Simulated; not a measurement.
# The cost of calculations on B23AsO36

The system is a supercell of composition B23AsO36 with a charge of +1 per cell. A run at the HSE06 level (60 atoms, 1×1×1 shifted k mesh) took 2.6 min, on 8 threads of an Arm Neoverse V2, building on an earlier run. Every run below took under five minutes.

Cell: 60 atoms, edges of 11.257, 11.257 and 9.429 Å, angles of 131.3°, 131.3° and 84°, 9.13 Å³ per atom. Single points with forces, computed with an electronic-structure code. Settings: a 1×1×1 shifted k mesh; spin-polarised; total moment held. Each run used 8 threads of an Arm Neoverse V2.

| Method | Basis | Gap (eV) | Largest force (eV/Å) | Net moment (μB) | Wall time | Notes |
| --- | --- | --- | --- | --- | --- | --- |
| PBEsol | PAW (an earlier set), 420 eV | 0.69 | 0.029 | 1.00 | 4.7 s | started from an earlier run |
| r²SCAN | PAW (an earlier set), 500 eV | 1.32 | 0.661 | 1.00 | 21 s |  |
| HSE06 | PAW (an earlier set), 420 eV | 2.22 | 0.924 | 1.00 | 2.6 min | started from an earlier run; also populations, field gradients and analysis of states |

No ratio to PBEsol is drawn for r²SCAN or HSE06, since the runs differ in settings. From PBEsol to HSE06 the gap goes from 0.69 to 2.22 eV.

The HSE06 run was launched with `dft run input.yaml --threads 8 --pin off --max-ram 19783MiB --backend cpu --events-out ev --progress --plain --runs-dir out`.

Each time is the wall time of a single run on a shared host, where other jobs can slow it. The program was a development build of December 2026, and later builds may differ in speed. With spin, its times can include a search for a lower state. Gaps lie between the cell's highest filled and lowest empty level on the k mesh. The 1×1×1 mesh is coarse, and a denser one would cost more. The results hold for the settings shown, and need not be converged.
